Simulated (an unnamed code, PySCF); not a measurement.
# Timings for C4H4N2: PBE, CCSD(T) and more

C4H4N2 (SMILES N#CCCC#N) has 10 atoms, and is taken here as neutral and with spin multiplicity 3, which need not be its ground state. A run at the CCSD(T)/cc-pVDZ level (104 basis functions) needed 3.1 min in the unnamed code, on 1 thread of an Intel Xeon 6975P-C (Granite Rapids).

Neighbour distances: C–N 1.15 Å, C–C 1.45 to 1.54 Å, C–H 1.09 Å. Single points, computed with the unnamed code. Settings: cc-pVDZ (104 functions); unrestricted. Each one ran with 1 thread of an Intel Xeon 6975P-C (Granite Rapids).

| Method | Energy (hartree) | Correlation energy (hartree) | Wall time | Notes |
| --- | --- | --- | --- | --- |
| BLYP | −263.97382 | – | 43 s |  |
| PBE | −263.73942 | – | 37 s |  |
| r²SCAN | −263.92269 | – | 85 s |  |
| HF | −262.49883 | – | 27 s |  |
| B3LYP | −264.06839 | – | 28 s |  |
| PBE0 | −263.75987 | – | 30 s |  |
| ωB97M-V | −263.96809 | – | 3.3 min |  |
| MP2 | −263.25763 | −0.75880 | 30 s | 6 frozen orbitals |
| CCSD(T) | −263.34503 | −0.84620 | 3.1 min | 6 frozen orbitals |

No ratio to PBE is drawn for the higher levels, because of different settings or searches for a lower state. MP2 gives 90 % of the correlation energy of CCSD(T).

Another geometry was used too. Neighbour distances: C–N 1.14 Å, C–C 1.44 to 1.54 Å, C–H 1.09 Å. Single points, computed with PySCF 2.14.0. Settings: cc-pVDZ (104 functions); unrestricted.

| Method | Energy (hartree) | Dipole (D) | Notes |
| --- | --- | --- | --- |
| PBE | −263.73408 | 0.68 |  |
| M06-L | −264.03916 | 1.28 |  |
| B3LYP | −264.03868 | 1.47 |  |
| B2PLYP | −263.74826 | – | 6 frozen orbitals |

The CCSD(T) run was launched with `dft run in.yaml --threads 1 --pin off --max-ram 3480MiB --events-out events.jsonl --progress --plain --runs-dir runs`.

Times are wall-clock times, each measured once on a host shared with other jobs, which makes it rough. The times of the unnamed code are those of a development build of December 2026. Unless noted, its times include a search for a lower state from other starts. Results belong to these settings; their convergence is not shown here.
